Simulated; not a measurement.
What PBE and HSE06 cost for Al16PN15

The system is a supercell of composition Al16PN15 with a charge of +1 per cell. A run at the HSE06 level (32 atoms, 1×1×1 shifted k mesh) needed 14 s, on 8 threads of an AMD EPYC 9R45 (Zen 5), building on an earlier run. Every run below took under a minute.

Cell: 32 atoms, edges of 6.260, 6.260 and 10.035 Å, angles of 90°, 90° and 120°, 10.64 Å³ per atom. Single points with forces, run with an electronic-structure code. Settings: a 1×1×1 shifted k mesh; spin-polarised; total moment held. Each one ran with 8 threads of an AMD EPYC 9R45 (Zen 5).

Method  Basis                         Gap (eV)  Largest force (eV/Å)  Net moment (μB)  Wall time  Notes
PBE     PAW (an earlier set), 550 eV  0.33      0.022                 1.00             1.9 s
r²SCAN  PAW (an earlier set), 500 eV  0.61      0.119                 1.00             3.5 s
HSE06   PAW (an earlier set), 420 eV  1.31      0.243                 1.00             14 s       started from an earlier run; also populations, field gradients and analysis of states

No ratio to PBE is drawn for r²SCAN or HSE06, since the runs differ in settings. At one k point in this cell, the results of HSE06 may be off.

The HSE06 run was launched with:
    dft run input.yaml --threads 8 --pin off --max-ram 18841MiB --backend cpu --events-out ev --progress --plain --runs-dir out

Times are wall-clock times, each measured once on a host shared with other jobs, which makes it rough. The times of the program are those of a development build of December 2026. With spin, its times can include a search for a lower state. Gaps lie between the cell's highest filled and lowest empty level on the k mesh. The 1×1×1 mesh is coarse, and a denser one would cost more. Results belong to these settings; their convergence is not shown here.
